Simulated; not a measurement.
# What PBE and HSE06 cost for Al48SbN47

The system is a supercell of composition Al48SbN47 with a charge of +1 per cell. A run at the HSE06 level (96 atoms, 1×1×1 shifted k mesh) finished in 56 s, on one NVIDIA H100 GPU and 4 threads of an AMD EPYC 7R13 (Zen 3), building on an earlier run. Every run below took under a minute.

Cell: 96 atoms, edges of 10.842, 10.842 and 10.035 Å, angles of 90°, 90° and 120°, 10.64 Å³ per atom. Single points with forces, computed with an electronic-structure code. Settings: spin-polarised; total moment held. Each one ran with one NVIDIA H100 GPU and 4 threads of an AMD EPYC 7R13 (Zen 3).
- PBE (plane waves to 420 eV with PAW (an earlier set); 2×2×2 shifted mesh; started from an earlier run; also populations, field gradients and analysis of states): 17 s; gap 0.31 eV, largest force 0.018 eV/Å, net moment 1.00 μB
- r²SCAN (plane waves to 500 eV with PAW (an earlier set); 1×1×1 shifted mesh): 6.1 s; gap 0.63 eV, largest force 0.190 eV/Å, net moment 1.00 μB
- HSE06 (plane waves to 420 eV with PAW (an earlier set); 1×1×1 shifted mesh; started from an earlier run; also populations, field gradients and analysis of states): 56 s; gap 1.17 eV, largest force 0.203 eV/Å, net moment 1.00 μB

No ratio to PBE is drawn for r²SCAN or HSE06, since the runs differ in settings.

Each time is the wall time of a single run on a host shared with other jobs, which makes it rough. Other jobs may have used the GPU too. The times of the program are those of a development build of December 2026. With spin, its times can include a search for a lower state. Gaps lie between the cell's highest filled and lowest empty level on the k mesh. The results hold for the settings shown, and need not be converged.
